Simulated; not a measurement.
# TaBO: results and run times by method

TaBO has 3 atoms, and is taken here with a charge of −1 and with spin multiplicity 6, which need not be its ground state. A run at the PBE0-D4/def2-SVPD level (78 basis functions) needed 2.8 s, on 4 threads of an Arm Neoverse N1. Every run below took under five minutes.

Neighbour distances: Ta–B 2.28 Å, B–O 1.23 Å. Single points, computed with an electronic-structure code. Settings: unrestricted; core potential. Each run used 4 threads of an Arm Neoverse N1.

| Method | Basis | Energy (hartree) | Wall time | Notes |
| --- | --- | --- | --- | --- |
| LDA | def2-TZVPPD | −156.13664 | 9.2 s |  |
| PBE-D4 | def2-TZVPPD | −156.98787 | 19 s |  |
| r²SCAN-D4 | def2-TZVPPD | −157.04903 | 64 s |  |
| B3LYP-D4 | def2-TZVPPD | −157.08913 | 31 s |  |
| PBE0-D4 | def2-SVPD (78 functions) | −156.82501 | 2.8 s |  |
| ωB97M-V | def2-TZVPPD | −156.94210 | 46 s |  |
| B2PLYP | def2-TZVPPD | −156.86848 | 19 s | 2 frozen orbitals |

No ratio to PBE-D4/def2-TZVPPD is drawn for the higher levels, because of different settings or searches for a lower state.

The PBE0-D4/def2-SVPD run was launched with `dft run input.yaml --threads 4 --pin off --max-ram 10240MiB --backend cpu --events-out ev --progress --plain --runs-dir out`.

Each time is the wall time of a single run on a host shared with other jobs, which makes it rough. The times of the program are those of a development build of December 2026. Unless noted, its times include a search for a lower state from other starts. The results hold for the settings shown, and need not be converged.
